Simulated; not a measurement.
# The cost of calculations on AlBH3

AlBH3 has 5 atoms, and is taken here with a charge of +1 and with spin multiplicity 1. A run at the CCSDT(Q)/cc-pVTZ level (106 basis functions) took 2.2 s, on one NVIDIA H100 GPU and 2 threads of an AMD EPYC 7R13 (Zen 3). Every run below took under a minute.

Neighbour distances: Al–B 1.99 Å, Al–H 1.59 Å, B–H 1.20 Å. Single points, computed with an electronic-structure code.

| Method | Basis | Energy (hartree) | Correlation energy (hartree) | HOMO–LUMO gap (eV) | Wall time | Hardware | Notes |
| --- | --- | --- | --- | --- | --- | --- | --- |
| PBE | cc-pVDZ (47 functions) | −268.52572 | – | 2.99 | 1.0 s | 1 thread, Arm Neoverse N1 |  |
| r²SCAN | cc-pVDZ (47 functions) | −268.66467 | – | – | 2.5 s | 1 thread, Arm Neoverse N1 |  |
| HF | 6-31++G** (60 functions) | −268.01553 | – | 11.34 | 0.33 s | 1 thread, Arm Neoverse N1 | density fitting; also forces |
| B3LYP | cc-pVDZ (47 functions) | −268.74846 | – | – | 1.2 s | 1 thread, Arm Neoverse N1 |  |
| PBE0 | cc-pVDZ (47 functions) | −268.56306 | – | 5.17 | 1.2 s | 1 thread, Arm Neoverse N1 |  |
| ωB97M-V | cc-pVDZ (47 functions) | −268.68048 | – | 9.27 | 5.5 s | 1 thread, Arm Neoverse N1 |  |
| B2PLYP | cc-pVDZ (47 functions) | −268.56623 | – | – | 1.8 s | 1 thread, Arm Neoverse N1 | 6 frozen orbitals |
| MP2 | 6-31++G** (60 functions) | −268.13794 | −0.12241 | – | 1.5 s | 1 thread, Arm Neoverse N1 | 6 frozen orbitals |
| RPA@PBE | cc-pVDZ (47 functions) | −268.28405 | −0.26916 | – | 1.7 s | 1 thread, Arm Neoverse N1 | 6 frozen orbitals |
| CCSD(T) | cc-pVDZ (47 functions) | −268.18546 | −0.15767 | – | 0.78 s | 1 thread, Arm Neoverse N1 | 6 frozen orbitals |
| CCSD(T) | cc-pVTZ (106 functions) | −268.22796 | −0.18495 | – | 1.8 s | 1 thread, AMD EPYC 7R13 (Zen 3) | 6 frozen orbitals |
| BCCD(T) | cc-pVDZ (47 functions) | −268.18547 | −0.15769 | – | 1.1 s | 1 thread, Arm Neoverse N1 | 6 frozen orbitals |
| CCSDT(Q) | cc-pVDZ (47 functions) | −268.18632 | −0.15853 | – | 12 s | 1 thread, Arm Neoverse N1 | 6 frozen orbitals |
| CCSDT(Q) | cc-pVTZ (106 functions) | −268.22890 | −0.18588 | – | 2.2 s | 1 × NVIDIA H100 + 2 threads, AMD EPYC 7R13 (Zen 3) | 6 frozen orbitals |

On like hardware and at like settings, RPA@PBE/cc-pVDZ took about 1.7 times as long as PBE/cc-pVDZ, BCCD(T)/cc-pVDZ about 1.1 times and CCSDT(Q)/cc-pVDZ about 11 times. No ratio to PBE/cc-pVDZ is drawn for some of the others, because of different hardware or settings or a very short run. CCSDT(Q)/cc-pVTZ lies 0.94 millihartree below CCSD(T)/cc-pVTZ.

The CCSDT(Q)/cc-pVTZ run was launched with `dft run in.yaml --threads 2 --pin off --events-out ev --progress --plain --max-ram 23808MiB --backend cuda --devices 0, --max-vram 18GiB`.

Each time is the wall time of a single run on a host shared with other jobs, which makes it rough. Other jobs may have used the GPU too. The program was a development build of December 2026, and later builds may differ in speed. Unless noted, its times include a search for a lower state from other starts. Results belong to these settings; their convergence is not shown here.
